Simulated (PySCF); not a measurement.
# What BLYP and M06-L cost for HfH3O3

HfH3O3 has 7 atoms, and is taken here with a charge of +1 and with spin multiplicity 1. A run at the M06-L level (89 basis functions) took 4.2 s in PySCF, on 2 threads of an Arm Neoverse V2, building on an earlier run. Every run below took under ten seconds.

Neighbour distances: Hf–O 1.87 Å, O–H 0.96 Å. Single points with forces, run with PySCF 2.14.0. Settings: Hf def2-SVP with ECP60, O def2-SVP, H def2-SVP (89 functions); density fitting; started from an earlier run. Each one ran with 2 threads of an Arm Neoverse V2.

| Method | Energy (hartree) | HOMO–LUMO gap (eV) | Wall time |
| --- | --- | --- | --- |
| BLYP | −275.19803 | 3.88 | 3.1 s |
| M06-L | −275.24928 | 5.14 | 4.2 s |

No cost ratio is given, because of a start from an earlier run.

The M06-L run was launched with `OMP_NUM_THREADS=2 python run.py`.

Times are wall-clock times, each measured once on a shared host, where other jobs can slow it. Results belong to these settings; their convergence is not shown here.
